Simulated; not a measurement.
# Timings for C2H2Ge: r²SCAN, CCSD(T) and more

C2H2Ge (SMILES C=[C]=[Ge]) has 5 atoms, and is taken here as neutral and with spin multiplicity 1. A run at the CCSD(T)/def2-TZVPP level (138 basis functions) needed 14 s, on 2 threads of an Arm Neoverse V2. Every run below took under a minute.

Neighbour distances: Ge–C 1.78 Å, C–C 1.32 Å, C–H 1.09 Å. Single points, run with an electronic-structure code. Each run used 2 threads of an Arm Neoverse V2.
- PBE0 (def2-TZVPD, 146 functions; also forces): 2.6 s; energy −2153.98202 hartree, HOMO–LUMO gap 2.92 eV, dipole 0.62 D
- CCSD(T) (def2-TZVPP, 138 functions; 11 frozen orbitals): 14 s; energy −2152.77149 hartree, correlation energy −0.58018 hartree

No cost ratio is given, since the runs differ in settings.

Another geometry was used too. Neighbour distances: Ge–C 1.79 Å, C–C 1.31 Å, C–H 1.09 Å. Single point, computed with an electronic-structure code. Settings: def2-SVP (70 functions); no search from other starts. r²SCAN-D4 took 0.76 s on 2 threads of an Arm Neoverse V2. Result: energy −2153.94076 hartree.

The CCSD(T)/def2-TZVPP run was launched with `dft run input.yaml --threads 2 --pin off --max-ram 4350MiB --events-out events.jsonl --progress --plain --runs-dir runs`.

Times are wall-clock times, each measured once on a shared host, where other jobs can slow it. The times of the program are those of a development build of December 2026. Unless noted, its times include a search for a lower state from other starts. The results hold for the settings shown, and need not be converged.
